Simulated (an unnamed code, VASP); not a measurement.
# Te3Se at 2 levels of theory: results, times and hardware

The system is a crystal of composition Te3Se. A relaxation of cell and atoms at the r²SCAN level (4 atoms, 10×10×10 k mesh) needed 16 min in VASP, with 1 MPI rank on an Intel Xeon.

Starting cell: 4 atoms, space group Pm-3m, edges of 4.847 Å, angles of 90°, 28.47 Å³ per atom. Relaxation of cell and atoms, run with VASP 6.6.1. Settings: plane waves to 550 eV with PAW (Se, Te); a 10×10×10 k mesh; no spin polarisation. r²SCAN took 16 min with 1 MPI rank on an Intel Xeon. Result: relaxed volume 26.18 Å³/atom, no gap.

The time of r²SCAN includes a first relaxation with PBE, which took 4.8 min.

Another cell: 4 atoms, space group Pm-3m, edges of 4.896 Å, angles of 90°, 29.34 Å³ per atom. Single point with forces, stress, bands on a path, DOS, Bader charges, populations and fields on a grid, run with the unnamed code. Settings: plane waves to 420 eV with PAW; a 7×7×7 k mesh; no spin polarisation; started from an earlier run; LDA. Result: no gap, pressure −8.4 GPa.

Each step of the r²SCAN run was launched with `mpirun -np 1 vasp_std > vasp.out`.

Times are wall-clock times, each measured once on a host shared with other jobs, which makes it rough. The results hold for the settings shown, and need not be converged.
